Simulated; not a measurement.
# Timings for Be13O13: PBE, B3LYP and more

Be13O13 has 26 atoms, and is taken here with a charge of −1 and with spin multiplicity 2. A run at the B3LYP-D4/def2-TZVP level (650 basis functions) took 5.0 s, on one NVIDIA H100 GPU and 2 threads of an AMD EPYC 7R13 (Zen 3), building on an earlier run. Every run below took under a minute.

Neighbour distances: Be–O 1.45 to 1.76 Å, Be–Be 2.21 Å. Single points, computed with an electronic-structure code. Settings: def2-TZVP (650 functions); unrestricted; no search from other starts; density fitting. Each run used one NVIDIA H100 GPU and 2 threads of an AMD EPYC 7R13 (Zen 3).
- PBE-D4 (started from an earlier run): 4.6 s; energy −1170.51809 hartree
- B3LYP-D4 (started from an earlier run): 5.0 s; energy −1172.06482 hartree
- PBE0-D4: 6.0 s; energy −1170.54867 hartree

No ratio to PBE-D4 is drawn for B3LYP-D4 or PBE0-D4, because of different settings or a start from an earlier run. The highest filled level lies above zero in at least one run, where the extra charge is then held only by the finite basis.

Another geometry was used too. Neighbour distances: Be–O 1.13 to 2.00 Å, Be–Be 2.08 to 2.39 Å. The geometry need not be a minimum. Single point with forces, computed with an electronic-structure code. Settings: def2-SVP (299 functions); unrestricted; no search from other starts. B97M-V took 36 s on one NVIDIA H100 GPU and 2 threads of an AMD EPYC 7R13 (Zen 3). Result: energy −1169.89921 hartree.

The B3LYP-D4/def2-TZVP run was launched with `dft run in.yaml --threads 2 --pin off --events-out ev --progress --plain --max-ram 20480MiB --backend cuda --devices 0, --max-vram 18GiB`.

Each time is the wall time of a single run on a shared host, where other jobs can slow it. Other jobs may have used the GPU too. The times of the program are those of a development build of December 2026. The results hold for the settings shown, and need not be converged.
